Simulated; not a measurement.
# What PBE and PBE0 cost for B11

B11 has 11 atoms, and is taken here with a charge of +1 and with spin multiplicity 3, which need not be its ground state. A run at the PBE0-D4/def2-TZVP level (341 basis functions) needed 36 s, on 4 threads of an Arm Neoverse V1.

Neighbour distances: B–B 1.59 to 1.97 Å. Single points, run with an electronic-structure code. Settings: def2-TZVP (341 functions); unrestricted; no search from other starts. Each run used 4 threads of an Arm Neoverse V1.

| Method | Energy (hartree) | Wall time | Notes |
| --- | --- | --- | --- |
| LDA | −269.80231 | 10 s | started from an earlier run |
| PBE-D4 | −272.39611 | 15 s | started from an earlier run |
| PBE0-D4 | −272.42413 | 36 s |  |

No ratio to PBE-D4 is drawn for PBE0-D4, since the runs differ in settings.

The PBE0-D4 run was launched with `dft run in.yaml --threads 4 --pin off --events-out ev --progress --plain --max-ram 6963MiB`.

Each time is the wall time of a single run on a shared host, where other jobs can slow it. The times of the program are those of a development build of December 2026. The results hold for the settings shown, and need not be converged.
